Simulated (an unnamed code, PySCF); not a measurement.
# What r²SCAN cost for C4H8O2Se

C4H8O2Se (SMILES CC[Se]COC=O) has 15 atoms, and is taken here as neutral and with spin multiplicity 1.

Neighbour distances: C–Se 1.98 Å, C–O 1.20 to 1.41 Å, C–C 1.51 Å, C–H 1.09 to 1.10 Å. Single points, run with the unnamed code. Each one ran with 4 threads of an Intel Xeon Platinum 8175M (Skylake).

| Method | Basis | Energy (hartree) | Wall time | Notes |
| --- | --- | --- | --- | --- |
| r²SCAN-D4 | def2-SVP (156 functions) | −2708.53510 | 2.1 s | no search from other starts |
| HF | STO-3G (56 functions) | −2675.50228 | 0.40 s |  |

No ratio is drawn from the two times, since the runs differ in settings.

Another geometry was used too. Neighbour distances: C–Se 1.97 to 1.98 Å, C–O 1.19 to 1.41 Å, C–C 1.52 Å, C–H 1.09 to 1.10 Å. TDDFT calculation with polarisability and fields on a grid, computed with PySCF 2.14.0 (with in-house routines). Settings: def2-SVPD (231 functions); density fitting; PBE0 (6 singlets and 2 triplets). Result: lowest singlet excitation 4.75 eV, HOMO–LUMO gap 6.03 eV.

The r²SCAN-D4/def2-SVP run was launched with `dft run input.yaml --threads 4 --pin off --max-ram 7830MiB --events-out events.jsonl --progress --plain --runs-dir runs`.

Times are wall-clock times, each measured once on a host shared with other jobs, which makes it rough. The times of the unnamed code are those of a development build of December 2026. Unless noted, its times include a search for a lower state from other starts. Results belong to these settings; their convergence is not shown here.
